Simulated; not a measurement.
# What r²SCAN and HSE06 cost for TaAl15O24

The system is a supercell of composition TaAl15O24 with a charge of +1 per cell. A run at the HSE06 level (40 atoms, 1×1×1 shifted k mesh) needed 32 s, on one NVIDIA H100 GPU and 5 threads of an AMD EPYC 7R13 (Zen 3).

Cell: 40 atoms, edges of 5.139, 10.279 and 10.279 Å, angles of 55.3°, 8.56 Å³ per atom. Single points with forces, populations and analysis of states, computed with an electronic-structure code. Settings: a 1×1×1 shifted k mesh; spin-polarised; symmetry off.

| Method | Basis | Gap (eV) | Largest force (eV/Å) | Net moment (μB) | Wall time | Hardware |
| --- | --- | --- | --- | --- | --- | --- |
| r²SCAN | PAW, 500 eV | 0.84 | 0.167 | 1.00 | 39 s | 5 threads, AMD EPYC 7R13 (Zen 3) |
| HSE06 | PAW, 420 eV | 2.04 | 0.118 | 1.00 | 32 s | 1 × NVIDIA H100 + 5 threads, AMD EPYC 7R13 (Zen 3) |

No ratio is drawn from the two times, since the runs differ in hardware and settings.

The HSE06 run was launched with `dft run in.yaml --threads 5 --pin off --max-ram 61750MiB --runs-dir r --events-out ev --progress --plain --backend cuda --devices 0, --max-vram 37GiB`.

Each time is the wall time of a single run on a shared host, where other jobs can slow it. Other jobs may have used the GPU too. The program was a development build of December 2026, and later builds may differ in speed. With spin, its times can include a search for a lower state. Gaps lie between the cell's highest filled and lowest empty level on the k mesh. The 1×1×1 mesh is coarse, and a denser one would cost more. Results belong to these settings; their convergence is not shown here.
